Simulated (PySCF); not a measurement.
# C3H8NaO at 5 levels of theory: results, times and hardware

C3H8NaO has 13 atoms, and is taken here with a charge of +1 and with spin multiplicity 1. A run at the PBE0-D3(BJ)/def2-TZVP level (204 basis functions) finished in 7.6 s in PySCF, on 1 thread of an Arm Neoverse V2. Every run below took under a minute.

Neighbour distances include: Na–O 2.17 Å, Na–C 2.96 Å, C–O 1.45 Å, C–C 1.51 Å. Single points, run with PySCF 2.14.0 (with in-house routines). Settings: def2-TZVP (204 functions); density fitting. Each run used 1 thread of an Arm Neoverse V2.
- BLYP-D3(BJ): 15 s; energy −356.49372 hartree, HOMO–LUMO gap 5.03 eV
- OPBE: 16 s; energy −356.42755 hartree, HOMO–LUMO gap 5.03 eV
- M06-L: 27 s; energy −356.53495 hartree, HOMO–LUMO gap 5.87 eV
- LC-ωPBE: 17 s; energy −356.38537 hartree, HOMO–LUMO gap 11.76 eV
- PBE0-D3(BJ): 7.6 s; energy −356.24125 hartree, HOMO–LUMO gap 7.49 eV

At the same numerical settings on the same kind of machine, PBE0-D3(BJ) took about 0.50 times as long as BLYP-D3(BJ). A ratio under one can come from fewer iterations or a quieter host. No ratio to BLYP-D3(BJ) is drawn for M06-L, since the runs differ in settings.

Times are wall-clock times, each measured once on a host shared with other jobs, which makes it rough. The results hold for the settings shown, and need not be converged.
